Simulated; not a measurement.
# What PBE and r²SCAN cost for B6N

The system is a crystal of composition B6N. A run at the r²SCAN level (7 atoms, 12×12×6 k mesh) took 23 s, on 1 thread of an Intel Xeon at 2.5 GHz (Skylake/Cascade Lake). Every run below took under five minutes.

Cell: 7 atoms, space group P6/mmm, edges of 3.006, 3.006 and 6.454 Å, angles of 90°, 90° and 120°, 7.21 Å³ per atom. Single points with forces and stress, run with an electronic-structure code. Settings: a 12×12×6 k mesh; no spin polarisation. Each one ran with 1 thread of an Intel Xeon at 2.5 GHz (Skylake/Cascade Lake).
- PBE (plane waves to 420 eV with PAW; also bands on a path, DOS, Bader charges, populations and fields on a grid): 3.3 min; no gap, pressure 0.0 GPa, largest force 0.001 eV/Å
- r²SCAN (plane waves to 500 eV with PAW): 23 s; no gap, pressure −2.4 GPa, largest force 0.422 eV/Å

No cost ratio is given, since the runs differ in settings.

The r²SCAN run was launched with `dft run input.yaml --threads 1 --pin off --max-ram 2560MiB --backend cpu --events-out ev --progress --plain --runs-dir out`.

Each time is the wall time of a single run on a host shared with other jobs, which makes it rough. The times of the program are those of a development build of December 2026. Results belong to these settings; their convergence is not shown here.
